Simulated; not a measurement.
# Timings for Ge13Te12: PBE and PBE0

The system is a supercell of composition Ge13Te12 with a charge of +2 per cell. A run at the PBE0 level (25 atoms, 1×1×1 shifted k mesh) took 1.7 min, on 8 threads of an Arm Neoverse V1, building on an earlier run.

Cell: 25 atoms, edges of 8.454, 8.454 and 10.941 Å, angles of 90°, 90° and 120°, 27.09 Å³ per atom. Single points with forces, run with an electronic-structure code. Settings: plane waves to 420 eV with PAW (an earlier set); a 1×1×1 shifted k mesh; no spin polarisation; started from an earlier run. Hardware for each run: 8 threads of an Arm Neoverse V1.
- PBE (also populations and analysis of states): 3.6 s; gap 0.95 eV, largest force 0.027 eV/Å
- PBE0: 1.7 min; largest force 0.251 eV/Å

No ratio is drawn from the two times, since the runs differ in settings. At one k point in this cell, the results of PBE0 may be off.

The PBE0 run was launched with `dft run input.yaml --threads 8 --pin off --max-ram 18841MiB --backend cpu --events-out ev --progress --plain --runs-dir out`.

Times are wall-clock times, each measured once on a shared host, where other jobs can slow it. The program was a development build of December 2026, and later builds may differ in speed. Gaps lie between the cell's highest filled and lowest empty level on the k mesh. The 1×1×1 mesh is coarse, and a denser one would cost more. Results belong to these settings; their convergence is not shown here.
